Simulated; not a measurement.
# Timings for C6H5Cl2N: r²SCAN, CCSD(T) and more

C6H5Cl2N (SMILES C=C=CC(Cl)(Cl)CC#N) has 14 atoms, and is taken here as neutral and with spin multiplicity 1. A run at the CCSD(T)/def2-SVP level (159 basis functions) took 61 s, on 4 threads of an Arm Neoverse V1.

Neighbour distances: C–Cl 1.81 to 1.82 Å, C–N 1.17 Å, C–C 1.31 to 1.54 Å, C–H 1.10 to 1.11 Å. Single points, computed with an electronic-structure code. Each run used 4 threads of an Arm Neoverse V1.

| Method | Basis | Energy (hartree) | Correlation energy (hartree) | Wall time | Notes |
| --- | --- | --- | --- | --- | --- |
| MP2 | def2-TZVPP (371 functions) | −1205.13128 | −1.52377 | 19 s | 17 frozen orbitals |
| CCSD(T) | def2-SVP (159 functions) | −1204.30075 | −1.32956 | 61 s | 17 frozen orbitals |

No cost ratio is given, since the runs differ in settings.

Another geometry was used too. Neighbour distances: C–Cl 1.80 Å, C–N 1.14 Å, C–C 1.29 to 1.53 Å, C–H 1.08 to 1.09 Å. Single point, computed with an electronic-structure code. Settings: def2-SVP (159 functions); no search from other starts. r²SCAN-D4 took 2.7 s on 4 threads of an Arm Neoverse V1. Result: energy −1205.98589 hartree.

The CCSD(T)/def2-SVP run was launched with `dft run input.yaml --threads 4 --pin off --max-ram 7830MiB --events-out events.jsonl --progress --plain --runs-dir runs`.

Each time is the wall time of a single run on a host shared with other jobs, which makes it rough. The program was a development build of December 2026, and later builds may differ in speed. Unless noted, its times include a search for a lower state from other starts. The results hold for the settings shown, and need not be converged.
